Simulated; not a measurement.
# How long does HSE06 take for Zr31InO64?

The system is a supercell of composition Zr31InO64. A run at the HSE06 level (96 atoms, 1×1×1 shifted k mesh) needed 2.0 min, on one NVIDIA GB300 GPU and 8 threads of an Arm Neoverse V2. Every run below took under five minutes.

Cell: 96 atoms, edges of 10.256, 10.423 and 10.590 Å, angles of 90°, 99.6° and 90°, 11.63 Å³ per atom. Single point with forces, populations and analysis of states, computed with an electronic-structure code. Settings: plane waves to 420 eV with PAW; a 1×1×1 shifted k mesh; spin-polarised; symmetry off. HSE06 took 2.0 min on one NVIDIA GB300 GPU and 8 threads of an Arm Neoverse V2. Result: gap 0.48 eV, largest force 0.328 eV/Å, net moment 1.00 μB.

At one k point in this cell, the results of HSE06 may be off.

Starting cell: 96 atoms, edges of 10.256, 10.423 and 10.590 Å, angles of 90°, 99.6° and 90°, 11.63 Å³ per atom. Its atoms' positions may differ from those above. Relaxation of the atoms, run with an electronic-structure code. Further output: populations. Settings: plane waves to 420 eV with PAW; a 1×1×1 shifted k mesh; spin-polarised; symmetry off. PBEsol took 23 s on one NVIDIA GB300 GPU and 8 threads of an Arm Neoverse V2. Result: gap 0.07 eV, net moment 0.97 μB.

The HSE06 run was launched with `dft run in.yaml --threads 8 --pin off --max-ram 118750MiB --runs-dir r --events-out ev --progress --plain --backend cuda --devices 0,`.

Each time is the wall time of a single run on a shared host, where other jobs can slow it. Other jobs may have used the GPU too. The times of the program are those of a development build of December 2026. With spin, its times can include a search for a lower state. Gaps lie between the cell's highest filled and lowest empty level on the k mesh. Results belong to these settings; their convergence is not shown here.
